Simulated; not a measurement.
The cost of calculations on GaH2S

GaH2S has 4 atoms, and is taken here as neutral and with spin multiplicity 2. A run at the CCSDT(Q)/cc-pVDZ level (55 basis functions) needed 87 s, on 1 thread of an Arm Neoverse V1.

Neighbour distances: Ga–S 2.24 Å, Ga–H 1.82 Å. Single points, run with an electronic-structure code. Each run used 1 thread of an Arm Neoverse V1.

Method    Basis                   Energy (hartree)  Correlation energy (hartree)  Wall time  Notes
PBE       cc-pVDZ (55 functions)  −2323.62782       –                             11 s       unrestricted
B97M-V    cc-pVDZ (55 functions)  −2323.61598       –                             38 s       unrestricted
r²SCAN    cc-pVDZ (55 functions)  −2324.04802       –                             19 s       unrestricted
HF        cc-pVDZ (55 functions)  −2321.77969       –                             11 s       unrestricted
B3LYP     cc-pVDZ (55 functions)  −2324.15676       –                             4.9 s      unrestricted
PBE0      cc-pVDZ (55 functions)  −2323.69249       –                             5.5 s      unrestricted
ωB97M-V   cc-pVDZ (55 functions)  −2323.94561       –                             25 s       unrestricted
B2PLYP    cc-pVDZ (55 functions)  −2323.52036       –                             11 s       19 frozen orbitals; unrestricted
MP2       6-31G* (58 functions)   −2321.86594       −0.36852                      4.2 s      14 frozen orbitals; restricted open-shell
RPA@PBE   cc-pVDZ (55 functions)  −2322.11149       −0.37720                      16 s       19 frozen orbitals; unrestricted
CCSD(T)   cc-pVDZ (55 functions)  −2322.01270       −0.23301                      44 s       19 frozen orbitals; unrestricted
CCSDT(Q)  cc-pVDZ (55 functions)  −2322.01612       −0.23642                      87 s       19 frozen orbitals; unrestricted

No ratio to PBE/cc-pVDZ is drawn for the higher levels, because of different settings or searches for a lower state. ⟨S²⟩ of the unrestricted determinant reaches 1.27, against 0.75 for a pure spin state. CCSDT(Q)/cc-pVDZ lies 3.42 millihartree below CCSD(T)/cc-pVDZ. The T1 diagnostic reaches 0.086, so coupled cluster is less dependable here than usual.

The CCSDT(Q)/cc-pVDZ run was launched with:
    dft run in.yaml --threads 1 --pin off --events-out ev --progress --plain --max-ram 2393MiB

Each time is the wall time of a single run on a shared host, where other jobs can slow it. The program was a development build of December 2026, and later builds may differ in speed. Unless noted, its times include a search for a lower state from other starts. Results belong to these settings; their convergence is not shown here.
